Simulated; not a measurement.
MgCd3Se3: results and run times by method

The system is a crystal of composition MgCd3Se3. A run at the r²SCAN level (7 atoms, 6×6×6 k mesh) finished in 59 s, on 1 thread of an Intel Xeon Platinum 8259CL (Cascade Lake).

Cell: 7 atoms, space group R3m, edges of 5.690 Å, angles of 90.2°, 26.31 Å³ per atom. Single points with forces and stress, computed with an electronic-structure code. Settings: no spin polarisation. Hardware for each run: 1 thread of an Intel Xeon Platinum 8259CL (Cascade Lake).

Method  Basis        k mesh  Gap (eV)  Pressure (GPa)  Largest force (eV/Å)  Wall time
PBE     PAW, 420 eV  3×3×3   1.54      0.0             0.007                 5.9 s
r²SCAN  PAW, 500 eV  6×6×6   1.39      −1.5            0.080                 59 s

No cost ratio is given, since the runs differ in settings.

The r²SCAN run was launched with:
    dft run input.yaml --threads 1 --pin off --max-ram 2560MiB --backend cpu --events-out ev --progress --plain --runs-dir out

Times are wall-clock times, each measured once on a shared host, where other jobs can slow it. The program was a development build of December 2026, and later builds may differ in speed. Gaps are read on the k mesh, which can miss the band edges. Results belong to these settings; their convergence is not shown here.
